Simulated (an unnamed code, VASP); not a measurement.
In2Se3: results and run times by method

The system is a periodic cell of composition In2Se3. A run at the G₀W₀@PBE level (5 atoms, 4×4×2 k mesh) took 20 s in the unnamed code, on one NVIDIA H100 GPU and 2 threads of an AMD EPYC 7R13 (Zen 3).

Cell: 5 atoms, edges of 3.975, 3.976 and 9.864 Å, angles of 89.8°, 89.9° and 60°, 27.01 Å³ per atom. Single points, run with the unnamed code. Settings: no spin polarisation.

Method      Basis        k mesh         Gap (eV)  Pressure (GPa)  Largest force (eV/Å)  Wall time  Hardware                                            Notes
PBE         PAW, 420 eV  4×4×2 shifted  0.77      1.7             0.241                 3.1 s      1 thread, Intel Xeon 6975P-C (Granite Rapids)       also forces and stress
r²SCAN      PAW, 500 eV  4×4×2          0.62      0.2             0.031                 8.9 s      1 thread, Intel Xeon 6975P-C (Granite Rapids)       also forces and stress
HSE06       PAW, 420 eV  6×6×2          0.82      −0.4            0.138                 78 s       1 × NVIDIA H100 + 2 threads, AMD EPYC 7R13 (Zen 3)  also forces, stress, bands on a path and fields on a grid
PBE0        PAW, 420 eV  6×6×2          1.46      −0.5            0.157                 78 s       1 × NVIDIA H100 + 2 threads, AMD EPYC 7R13 (Zen 3)  also forces, stress and bands on a path
G₀W₀@HSE06  PAW, 420 eV  4×4×2          1.08      –               –                     57 s       1 × NVIDIA H100 + 2 threads, AMD EPYC 7R13 (Zen 3)  306 empty bands; screening to 100 eV; contour deformation
G₀W₀@PBE    PAW, 420 eV  4×4×2          0.69      –               –                     20 s       1 × NVIDIA H100 + 2 threads, AMD EPYC 7R13 (Zen 3)  306 empty bands; screening to 100 eV; contour deformation

No ratio to PBE is drawn for the higher levels, since the runs differ in hardware or settings. The 1.08 eV of G₀W₀@HSE06 is a quasiparticle gap; its starting point has 0.94 eV.

The cell is the same as above. Single points, computed with VASP 6.6.1. Settings: no spin polarisation.

Method        Basis                         k mesh  Gap (eV)  Pressure (GPa)  Largest force (eV/Å)  Notes
PBE           PAW (In_d, Se), 520 eV        8×8×3   0.22      1.9             0.250                 also forces and stress
r²SCAN        PAW (In_d, Se), 550 eV        8×8×3   0.50      0.0             0.012                 also forces and stress
evGW₀@PBEsol  PAW (In_d_GW, Se_GW), 500 eV  4×4×1   0.76      –               –                     425 bands; screening to 120 eV; 4 iterations; PRECFOCK = Fast

The 0.76 eV of evGW₀@PBEsol is a quasiparticle gap; its starting point has 0.28 eV.

The starting cell is the same as above. Relaxations of cell and atoms, run with the unnamed code. Settings: a 10×10×4 k mesh; no spin polarisation. Hardware for each run: 1 thread of an Intel Xeon at 2.7 GHz.

Method  Basis        Relaxed volume (Å³/atom)  Gap (eV)  Wall time
PBE     PAW, 420 eV  29.50                     0.42      11 min
r²SCAN  PAW, 500 eV  26.98                     0.54      8.8 min

No cost ratio is given, since the runs differ in settings.

The r²SCAN (unnamed code, relaxation) run was launched with:
    dft run input.yaml --threads 1 --pin off --max-ram 2560MiB --backend cpu --events-out ev --progress --plain --runs-dir out

Times are wall-clock times, each measured once on a shared host, where other jobs can slow it. Other jobs may have used the GPU too. The unnamed code was a development build of December 2026, and later builds may differ in speed. Gaps are read on the k mesh, which can miss the band edges. The results hold for the settings shown, and need not be converged.
